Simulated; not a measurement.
# C4H5B2F: results and run times by method

C4H5B2F (SMILES BC1=C(F)C=CB1) has 12 atoms, and is taken here as neutral and with spin multiplicity 1. A run at the r²SCAN-D4/def2-SVP level (123 basis functions) needed 1.2 s, on 2 threads of an Intel Xeon 6975P-C (Granite Rapids). Every run below took under ten seconds.

Neighbour distances include: C–F 1.33 Å, C–C 1.34 to 1.48 Å, B–C 1.54 to 1.59 Å, C–H 1.08 Å. Single points, computed with an electronic-structure code. Hardware for each run: 2 threads of an Intel Xeon 6975P-C (Granite Rapids).
- r²SCAN-D4 (def2-SVP, 123 functions; no search from other starts): 1.2 s; energy −304.49566 hartree, HOMO–LUMO gap 2.22 eV
- HF (STO-3G, 40 functions): 0.18 s; energy −299.24396 hartree

No cost ratio is given, since the runs differ in settings.

The r²SCAN-D4/def2-SVP run was launched with `dft run input.yaml --threads 2 --pin off --max-ram 5220MiB --events-out events.jsonl --progress --plain --runs-dir runs`.

Times are wall-clock times, each measured once on a host shared with other jobs, which makes it rough. The times of the program are those of a development build of December 2026. Unless noted, its times include a search for a lower state from other starts. Results belong to these settings; their convergence is not shown here.
